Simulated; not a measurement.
# How long does CCSD(T) take for Ge2SiH7Br?

Ge2SiH7Br (SMILES [GeH3][GeH2][SiH2]Br) has 11 atoms, and is taken here as neutral and with spin multiplicity 1. A run at the CCSD(T)/def2-SVP level (149 basis functions) took 96 s, on 2 threads of an Intel Xeon at 2.5 GHz (Skylake/Cascade Lake). Every run below took under five minutes.

Neighbour distances include: Ge–Ge 2.42 Å, Si–Br 2.24 Å, Ge–Si 2.38 Å, Ge–H 1.54 Å. Single points, run with an electronic-structure code. Each one ran with 2 threads of an Intel Xeon at 2.5 GHz (Skylake/Cascade Lake).
- MP2 (def2-TZVPP, 284 functions; 32 frozen orbitals): 37 s; energy −7017.14950 hartree, correlation energy −0.92580 hartree
- CCSD(T) (def2-SVP, 149 functions; 32 frozen orbitals): 96 s; energy −7016.13302 hartree, correlation energy −0.85915 hartree

No cost ratio is given, since the runs differ in settings.

Another geometry was used too. Neighbour distances include: Ge–Ge 2.38 Å, Si–Br 2.22 Å, Ge–Si 2.34 Å, Ge–H 1.49 to 1.51 Å. Single point, computed with an electronic-structure code. Settings: def2-SVP (149 functions); no search from other starts. r²SCAN-D4 took 5.1 s on 2 threads of an Intel Xeon at 2.5 GHz (Skylake/Cascade Lake). Result: energy −7020.93602 hartree, HOMO–LUMO gap 5.60 eV.

The CCSD(T)/def2-SVP run was launched with `dft run input.yaml --threads 2 --pin off --max-ram 5220MiB --events-out events.jsonl --progress --plain --runs-dir runs`.

Times are wall-clock times, each measured once on a shared host, where other jobs can slow it. The program was a development build of December 2026, and later builds may differ in speed. Unless noted, its times include a search for a lower state from other starts. Results belong to these settings; their convergence is not shown here.
